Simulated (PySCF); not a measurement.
# C6H8S2 at 2 levels of theory: results, times and hardware

C6H8S2 (SMILES C#CC1CCSCS1) has 16 atoms, and is taken here as neutral and with spin multiplicity 1. An NMR calculation at the PBE0/pcSseg-1 level (190 basis functions) took 44 s in PySCF, on 1 thread of an Arm Neoverse N1. Every run below took under a minute.

Neighbour distances: C–S 1.81 to 1.85 Å, C–C 1.20 to 1.53 Å, C–H 1.05 to 1.10 Å. NMR calculations, run with PySCF 2.14.0 (with in-house routines). Settings: density fitting. Each run used 1 thread of an Arm Neoverse N1.
- BP86 (pcSseg-0, 96 functions; continuum solvent, acetonitrile): 14 s; mean C shielding 135.0 ppm, mean H shielding 30.20 ppm, HOMO–LUMO gap 4.77 eV
- PBE0 (pcSseg-1, 190 functions; also field gradients): 44 s; mean C shielding 131.4 ppm, mean H shielding 28.87 ppm, HOMO–LUMO gap 6.66 eV

No cost ratio is given, since the runs differ in settings.

Times are wall-clock times, each measured once on a host shared with other jobs, which makes it rough. The results hold for the settings shown, and need not be converged.
